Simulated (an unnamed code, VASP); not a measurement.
# NaAl31HO48: results and run times by method

The system is a supercell of composition NaAl31HO48 with a charge of −1 per cell. A run at the HSE06 level (81 atoms, 1×1×1 k mesh) finished in 30 s in the unnamed code, on 8 threads of an AMD EPYC 9R14 (Zen 4), building on an earlier run.

Cell: 81 atoms, edges of 10.361 Å, angles of 55.3°, 8.65 Å³ per atom. Single points with forces, computed with the unnamed code. Settings: a 1×1×1 k mesh; no spin polarisation. Each one ran with 8 threads of an AMD EPYC 9R14 (Zen 4).
- PBE (plane waves to 420 eV with PAW (an earlier set); started from an earlier run): 2.0 s; gap 5.38 eV, largest force 0.011 eV/Å
- r²SCAN (plane waves to 500 eV with PAW (an earlier set)): 6.2 s; gap 6.25 eV, largest force 0.440 eV/Å
- HSE06 (plane waves to 420 eV with PAW (an earlier set); started from an earlier run; also populations and analysis of states): 30 s; gap 7.31 eV, largest force 0.562 eV/Å

No ratio to PBE is drawn for r²SCAN or HSE06, since the runs differ in settings. The gap is 1.93 eV wider with HSE06 than with PBE.

The cell is the same as above. Single points with forces and stress, run with VASP 6.6.1. Settings: a 1×1×1 k mesh; no spin polarisation.
- r²SCAN (plane waves to 580 eV with PAW (Al, H, Na_pv, O)): largest force 0.324 eV/Å
- HSE06 (plane waves to 520 eV with PAW (Al, H, Na_pv, O); PRECFOCK = Fast): largest force 0.483 eV/Å

The HSE06 (unnamed code) run was launched with `dft run input.yaml --threads 8 --pin off --max-ram 19783MiB --backend cpu --events-out ev --progress --plain --runs-dir out`.

Times are wall-clock times, each measured once on a shared host, where other jobs can slow it. The times of the unnamed code are those of a development build of December 2026. Gaps lie between the cell's highest filled and lowest empty level on the k mesh. The 1×1×1 mesh is coarse, and a denser one would cost more. The results hold for the settings shown, and need not be converged.
